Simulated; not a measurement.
# The cost of calculations on GaSi2H6F

GaSi2H6F (SMILES F[SiH]([SiH3])[GaH2]) has 10 atoms, and is taken here as neutral and with spin multiplicity 1. A run at the r²SCAN-D4/def2-SVP level (112 basis functions) needed 1.1 s, on 2 threads of an Intel Xeon 6975P-C (Granite Rapids). Every run below took under ten seconds.

Neighbour distances include: Ga–Si 2.41 Å, Si–Si 2.34 Å, Si–F 1.64 Å, Ga–H 1.62 to 1.63 Å. Single points, computed with an electronic-structure code. Each run used 2 threads of an Intel Xeon 6975P-C (Granite Rapids).

| Method | Basis | Energy (hartree) | HOMO–LUMO gap (eV) | Wall time | Notes |
| --- | --- | --- | --- | --- | --- |
| r²SCAN-D4 | def2-SVP (112 functions) | −2606.68890 | 3.79 | 1.1 s | no search from other starts |
| HF | STO-3G (47 functions) | −2573.60494 | – | 0.54 s |  |

No cost ratio is given, since the runs differ in settings.

The r²SCAN-D4/def2-SVP run was launched with `dft run input.yaml --threads 2 --pin off --max-ram 4350MiB --events-out events.jsonl --progress --plain --runs-dir runs`.

Each time is the wall time of a single run on a host shared with other jobs, which makes it rough. The times of the program are those of a development build of December 2026. Unless noted, its times include a search for a lower state from other starts. The results hold for the settings shown, and need not be converged.
